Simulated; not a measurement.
# C6H5NOSi: results and run times by method

C6H5NOSi (SMILES N#C[SiH]1C=CC=C1C=O) has 14 atoms, and is taken here as neutral and with spin multiplicity 1. A run at the CCSD(T)/def2-SVP level (155 basis functions) took 1.7 min, on 2 threads of an Arm Neoverse V1.

Neighbour distances include: Si–C 1.86 to 1.89 Å, C–O 1.22 Å, C–N 1.17 Å, C–C 1.36 to 1.48 Å. Single points, computed with an electronic-structure code. Each run used 2 threads of an Arm Neoverse V1.
- MP2 (def2-TZVPP, 360 functions; 13 frozen orbitals): 31 s; energy −649.92490 hartree, correlation energy −1.45196 hartree
- CCSD(T) (def2-SVP, 155 functions; 13 frozen orbitals): 1.7 min; energy −649.24950 hartree, correlation energy −1.29101 hartree

No ratio is drawn from the two times, since the runs differ in settings.

Another geometry was used too. Neighbour distances include: Si–C 1.87 to 1.90 Å, C–O 1.21 Å, C–N 1.14 Å, C–C 1.34 to 1.45 Å. Single point, computed with an electronic-structure code. Settings: def2-SVP (155 functions); no search from other starts. r²SCAN-D4 took 4.8 s on 2 threads of an Arm Neoverse V1. Result: energy −650.47307 hartree, HOMO–LUMO gap 2.48 eV.

The CCSD(T)/def2-SVP run was launched with `dft run input.yaml --threads 2 --pin off --max-ram 5220MiB --events-out events.jsonl --progress --plain --runs-dir runs`.

Times are wall-clock times, each measured once on a shared host, where other jobs can slow it. The program was a development build of December 2026, and later builds may differ in speed. Unless noted, its times include a search for a lower state from other starts. The results hold for the settings shown, and need not be converged.
